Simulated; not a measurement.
# Timings for Sr8GaSn7O24: r²SCAN and HSE06

The system is a supercell of composition Sr8GaSn7O24. A run at the HSE06 level (40 atoms, 1×1×1 shifted k mesh) finished in 6.7 min, on 7 threads of an Arm Neoverse V2. Every run below took under ten minutes.

Cell: 40 atoms, edges of 8.117 Å, angles of 90°, 13.37 Å³ per atom. Single points with forces, populations and analysis of states, run with an electronic-structure code. Settings: a 1×1×1 shifted k mesh; spin-polarised; symmetry off. Each one ran with 7 threads of an Arm Neoverse V2.
- r²SCAN (plane waves to 500 eV with PAW): 47 s; gap 0.07 eV, largest force 0.156 eV/Å, net moment 1.00 μB
- HSE06 (plane waves to 420 eV with PAW): 6.7 min; gap 0.60 eV, largest force 0.308 eV/Å, net moment 1.00 μB

No cost ratio is given, since the runs differ in settings. At one k point in this cell, the results of HSE06 may be off.

The HSE06 run was launched with `dft run in.yaml --threads 7 --pin off --max-ram 13300MiB --runs-dir r --events-out ev --progress --plain`.

Times are wall-clock times, each measured once on a shared host, where other jobs can slow it. The program was a development build of December 2026, and later builds may differ in speed. With spin, its times can include a search for a lower state. Gaps lie between the cell's highest filled and lowest empty level on the k mesh. The 1×1×1 mesh is coarse, and a denser one would cost more. The results hold for the settings shown, and need not be converged.
